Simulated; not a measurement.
How long does CCSD(T) take for CH7FGeSi?

CH7FGeSi (SMILES C[SiH](F)[GeH3]) has 11 atoms, and is taken here as neutral and with spin multiplicity 1. A run at the CCSD(T)/def2-TZVPP level (250 basis functions) finished in 2.1 min, on 4 threads of an Intel Xeon Platinum 8259CL (Cascade Lake). Every run below took under five minutes.

Neighbour distances include: Ge–Si 2.38 Å, Si–F 1.61 Å, Si–C 1.86 Å, Ge–H 1.54 Å. Single points, run with an electronic-structure code. Hardware for each run: 4 threads of an Intel Xeon Platinum 8259CL (Cascade Lake).

Method     Basis                       Energy (hartree)  Correlation energy (hartree)  HOMO–LUMO gap (eV)  Dipole (D)  Wall time  Notes
LDA        def2-TZVPP (250 functions)  −2503.42125       –                             5.80                –           1.4 s
BLYP-D4    def2-TZVPP (250 functions)  −2508.82328       –                             5.96                –           2.6 s
B97M-V     def2-TZVPP (250 functions)  −2508.30531       –                             6.47                –           9.5 s
r²SCAN-D4  def2-TZVPP (250 functions)  −2508.69778       –                             6.52                1.61        4.7 s      also forces
HF         6-31G* (92 functions)       −2505.43873       –                             –                   1.71        0.80 s     density fitting; also forces
BHLYP-D4   def2-TZVPP (250 functions)  −2508.72658       –                             9.93                –           3.5 s
HSE06-D4   def2-TZVPP (250 functions)  −2508.25770       –                             7.17                –           3.9 s
PBE0-D4    def2-TZVPP (250 functions)  −2508.27151       –                             7.94                –           3.2 s
B2PLYP     def2-TZVPP (250 functions)  −2508.21264       –                             –                   –           8.0 s      16 frozen orbitals
MP2        def2-QZVPP (483 functions)  −2507.01257       −1.12598                      –                   –           27 s       16 frozen orbitals
RPA@PBE    def2-TZVPP (250 functions)  −2507.11045       −1.34958                      –                   –           4.8 s      16 frozen orbitals
CCSD(T)    def2-TZVPP (250 functions)  −2506.71438       −0.88605                      –                   –           2.1 min    16 frozen orbitals

At the same numerical settings on the same kind of machine, B2PLYP/def2-TZVPP took about 5.9 times as long as LDA/def2-TZVPP, RPA@PBE/def2-TZVPP about 3.6 times and CCSD(T)/def2-TZVPP about 95 times. No ratio to LDA/def2-TZVPP is drawn for r²SCAN-D4/def2-TZVPP or MP2/def2-QZVPP, since the runs differ in settings.

The CCSD(T)/def2-TZVPP run was launched with:
    dft run in.yaml --threads 4 --pin off --events-out ev --progress --plain --max-ram 10444MiB

Times are wall-clock times, each measured once on a host shared with other jobs, which makes it rough. The program was a development build of December 2026, and later builds may differ in speed. Unless noted, its times include a search for a lower state from other starts. Results belong to these settings; their convergence is not shown here.
